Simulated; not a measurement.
The cost of calculations on GaBGeH3Cl

GaBGeH3Cl has 7 atoms, and is taken here as neutral and with spin multiplicity 1. A run at the r²SCAN-D4/def2-SVP level (111 basis functions) needed 2.8 s, on 2 threads of an Intel Xeon Platinum 8259CL (Cascade Lake).

Neighbour distances include: Ga–Ge 2.86 Å, Ge–Cl 2.52 Å, Ga–Cl 2.32 Å, B–Ge 2.06 Å. Single points, run with an electronic-structure code. Each one ran with 2 threads of an Intel Xeon Platinum 8259CL (Cascade Lake).

Method     Basis                     Energy (hartree)  HOMO–LUMO gap (eV)  Wall time  Notes
r²SCAN-D4  def2-SVP (111 functions)  −4487.97714       3.06                2.8 s      no search from other starts
HF         STO-3G (53 functions)     −4433.25795       –                   2.1 s

No cost ratio is given, since the runs differ in settings.

The r²SCAN-D4/def2-SVP run was launched with:
    dft run input.yaml --threads 2 --pin off --max-ram 4350MiB --events-out events.jsonl --progress --plain --runs-dir runs

Times are wall-clock times, each measured once on a shared host, where other jobs can slow it. The times of the program are those of a development build of December 2026. Unless noted, its times include a search for a lower state from other starts. Results belong to these settings; their convergence is not shown here.
